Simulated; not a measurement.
# The cost of calculations on Cs2HgTlBr6

The system is a crystal of composition Cs2HgTlBr6. A run at the r²SCAN level (10 atoms, 4×4×4 k mesh) needed 1.7 min, on 2 threads of an Intel Xeon at 2.5 GHz (Skylake/Cascade Lake). Every run below took under five minutes.

Cell: 10 atoms, space group Fm-3m, edges of 8.159 Å, angles of 60°, 38.40 Å³ per atom. Single points with forces, stress, Bader charges and fields on a grid, run with an electronic-structure code. Settings: a 4×4×4 k mesh; no spin polarisation. Hardware for each run: 2 threads of an Intel Xeon at 2.5 GHz (Skylake/Cascade Lake).
- PBEsol (plane waves to 420 eV with PAW): 79 s; no gap, pressure −1.7 GPa, largest force 0.080 eV/Å
- r²SCAN (plane waves to 500 eV with PAW): 1.7 min; no gap, pressure −1.0 GPa, largest force 0.064 eV/Å

No ratio is drawn from the two times, since the runs differ in settings.

The r²SCAN run was launched with `dft run input.yaml --threads 2 --pin off --max-ram 4096MiB --backend cpu --events-out ev --progress --plain --runs-dir out`.

Times are wall-clock times, each measured once on a host shared with other jobs, which makes it rough. The program was a development build of December 2026, and later builds may differ in speed. The results hold for the settings shown, and need not be converged.
